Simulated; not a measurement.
# Timings for ZrO2: PBE, HSE06 and more

The system is a crystal of composition ZrO2. A run at the HSE06 level (12 atoms, 4×4×2 k mesh) took 37 s, on one NVIDIA H100 GPU and 2 threads of an AMD EPYC 7R13 (Zen 3). Every run below took under a minute.

Cell: 12 atoms, space group Pnma, edges of 5.577, 3.349 and 6.497 Å, angles of 90°, 10.11 Å³ per atom. Single points with forces, stress and bands on a path, run with an electronic-structure code. Settings: no spin polarisation. Each one ran with one NVIDIA H100 GPU and 2 threads of an AMD EPYC 7R13 (Zen 3).
- PBE (plane waves to 420 eV with PAW; 6×8×4 mesh): 3.6 s; gap 2.96 eV, pressure 4.4 GPa, largest force 0.054 eV/Å
- r²SCAN (plane waves to 500 eV with PAW; 6×8×4 mesh): 3.5 s; gap 3.45 eV, pressure 0.0 GPa, largest force 0.000 eV/Å
- HSE06 (plane waves to 420 eV with PAW; 4×4×2 mesh): 37 s; gap 4.44 eV, pressure −3.5 GPa, largest force 0.116 eV/Å
- PBE0 (plane waves to 420 eV with PAW; 4×4×2 mesh): 38 s; gap 5.19 eV, pressure −3.3 GPa, largest force 0.108 eV/Å

No ratio to PBE is drawn for r²SCAN, HSE06 or PBE0, since the runs differ in settings.

Starting cell: 12 atoms, space group Pnma, edges of 5.872, 5.406 and 5.037 Å, angles of 90°, 13.32 Å³ per atom. Relaxations of cell and atoms, computed with an electronic-structure code. Settings: a 4×4×6 k mesh; no spin polarisation. Each run used one NVIDIA H100 GPU and 2 threads of an AMD EPYC 7R13 (Zen 3).
- PBEsol (plane waves to 420 eV with PAW): 21 s; relaxed volume 12.85 Å³/atom, gap 3.55 eV
- r²SCAN (plane waves to 500 eV with PAW): 23 s; relaxed volume 13.01 Å³/atom, gap 4.09 eV

No ratio is drawn from the two times, since the runs differ in settings.

Each time is the wall time of a single run on a shared host, where other jobs can slow it. Other jobs may have used the GPU too. The program was a development build of December 2026, and later builds may differ in speed. Gaps are read on the k mesh, which can miss the band edges. The results hold for the settings shown, and need not be converged.
